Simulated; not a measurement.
Timings for C2H3Si: PBE, CCSD(T) and more

C2H3Si has 6 atoms, and is taken here with a charge of −1 and with spin multiplicity 1. A run at the CCSD(T)/def2-TZVPPD level (173 basis functions) needed 23 s, on 2 threads of an Arm Neoverse V1.

Neighbour distances: Si–C 1.73 Å, C–C 1.32 Å, Si–H 1.55 Å, C–H 1.10 Å. Single points, computed with an electronic-structure code. Settings: def2-TZVPPD (173 functions). Each run used 2 threads of an Arm Neoverse V1.

Method     Energy (hartree)  Correlation energy (hartree)  HOMO–LUMO gap (eV)  Wall time  Notes
PBE-D4     −367.23503        –                             –                   1.7 s
r²SCAN-D4  −367.40560        –                             –                   3.3 s
B3LYP-D4   −367.51679        –                             –                   2.4 s
PBE0-D4    −367.26139        –                             4.50                2.1 s
ωB97M-V    −367.42071        –                             –                   8.0 s
CCSD(T)    −366.85821        −0.50397                      –                   23 s       7 frozen orbitals

On like hardware and at like settings, r²SCAN-D4 took about 1.9 times as long as PBE-D4, ωB97M-V about 4.7 times and CCSD(T) about 14 times.

The CCSD(T) run was launched with:
    dft run in.yaml --threads 2 --pin off --events-out ev --progress --plain --max-ram 4352MiB

Times are wall-clock times, each measured once on a host shared with other jobs, which makes it rough. The times of the program are those of a development build of December 2026. Unless noted, its times include a search for a lower state from other starts. Results belong to these settings; their convergence is not shown here.
